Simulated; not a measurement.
# How long does HSE06 take for Mg4Te4?

Mg4Te4 has 8 atoms, and is taken here as neutral and with spin multiplicity 5, which need not be its ground state. A run at the HSE06-D4/def2-TZVP level (328 basis functions) finished in 45 s, on 4 threads of an Arm Neoverse V1, building on an earlier run. Every run below took under five minutes.

Neighbour distances: Mg–Te 2.86 to 2.87 Å, Mg–Mg 3.36 Å. Single points, run with an electronic-structure code. Settings: def2-TZVP (328 functions); unrestricted; no search from other starts; core potential; started from an earlier run. Hardware for each run: 4 threads of an Arm Neoverse V1.

| Method | Energy (hartree) | Wall time |
| --- | --- | --- |
| PBE-D4 | −1872.23433 | 24 s |
| r²SCAN-D4 | −1873.06094 | 52 s |
| HF | −1866.73616 | 62 s |
| HSE06-D4 | −1872.34915 | 45 s |
| PBE0-D4 | −1872.37448 | 49 s |

No ratio to PBE-D4 is drawn for r²SCAN-D4, HSE06-D4 or PBE0-D4, because of a start from an earlier run.

The HSE06-D4 run was launched with `dft run in.yaml --threads 4 --pin off --events-out ev --progress --plain --max-ram 6963MiB`.

Each time is the wall time of a single run on a host shared with other jobs, which makes it rough. The times of the program are those of a development build of December 2026. Results belong to these settings; their convergence is not shown here.
